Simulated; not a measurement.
# Timings for AlB2NH4: LDA and PBE0

AlB2NH4 (SMILES N[B]1[BH][AlH]1) has 8 atoms, and is taken here as neutral and with spin multiplicity 1. A geometry optimisation at the PBE0-D4/def2-TZVP level (154 basis functions) finished in 53 s, on 2 threads of an Arm Neoverse V2.

Neighbour distances at the start include: Al–B 1.99 to 2.30 Å, B–N 1.40 Å, B–B 1.51 Å, Al–H 1.66 Å. Geometry optimisations, computed with an electronic-structure code.

| Method | Basis | Energy (hartree) | Dipole (D) | Wall time | Hardware | Notes |
| --- | --- | --- | --- | --- | --- | --- |
| LDA | def2-SVP (80 functions) | −347.00124 | 4.30 | 21 s | 1 thread, Arm Neoverse V1 | no search from other starts |
| PBE0-D4 | def2-TZVP (154 functions) | −349.03708 | 4.19 | 53 s | 2 threads, Arm Neoverse V2 |  |

No ratio is drawn from the two times, since the runs differ in hardware and settings.

The PBE0-D4/def2-TZVP run was launched with `dft run in.yaml --threads 2 --pin off --events-out ev --progress --plain --max-ram 4352MiB`.

Each time is the wall time of a single run on a shared host, where other jobs can slow it. The times of the program are those of a development build of December 2026. Unless noted, its times include a search for a lower state from other starts. Results belong to these settings; their convergence is not shown here.
